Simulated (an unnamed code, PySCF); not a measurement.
# C4H8N2Si: results and run times by method

C4H8N2Si (SMILES Cc1ccnn1[SiH3]) has 15 atoms, and is taken here as neutral and with spin multiplicity 1. A run at the CCSD(T)/def2-SVP level (142 basis functions) took 14 s in the unnamed code, on 2 threads of an Intel Xeon 6975P-C (Granite Rapids).

Neighbour distances include: Si–N 1.78 Å, N–N 1.35 Å, C–N 1.32 to 1.37 Å, C–C 1.38 to 1.49 Å. Single points, run with the unnamed code. Hardware for each run: 2 threads of an Intel Xeon 6975P-C (Granite Rapids).

| Method | Basis | Energy (hartree) | Correlation energy (hartree) | Wall time | Notes |
| --- | --- | --- | --- | --- | --- |
| MP2 | def2-TZVPP (340 functions) | −555.24257 | −1.18120 | 9.9 s | 11 frozen orbitals |
| CCSD(T) | def2-SVP (142 functions) | −554.72045 | −1.05825 | 14 s | 11 frozen orbitals |

No ratio is drawn from the two times, since the runs differ in settings.

Another geometry was used too. Neighbour distances include: Si–N 1.75 Å, N–N 1.35 Å, C–N 1.31 to 1.36 Å, C–C 1.37 to 1.48 Å. NMR calculation with field gradients, computed with PySCF 2.14.0 (with in-house routines). Settings: pcSseg-1 (166 functions); density fitting; PBE0. Result: mean C shielding 81.2 ppm, mean H shielding 27.06 ppm, HOMO–LUMO gap 7.20 eV.

Neighbour distances include: Si–N 1.75 Å, N–N 1.35 Å, C–N 1.31 to 1.36 Å, C–C 1.37 to 1.48 Å. Single point, run with the unnamed code. Settings: def2-SVP (142 functions); no search from other starts. r²SCAN-D4 took 1.6 s on 2 threads of an Intel Xeon 6975P-C (Granite Rapids). Result: energy −555.76150 hartree, HOMO–LUMO gap 5.59 eV.

The CCSD(T)/def2-SVP run was launched with `dft run input.yaml --threads 2 --pin off --max-ram 5220MiB --events-out events.jsonl --progress --plain --runs-dir runs`.

Each time is the wall time of a single run on a shared host, where other jobs can slow it. The times of the unnamed code are those of a development build of December 2026. Unless noted, its times include a search for a lower state from other starts. The results hold for the settings shown, and need not be converged.
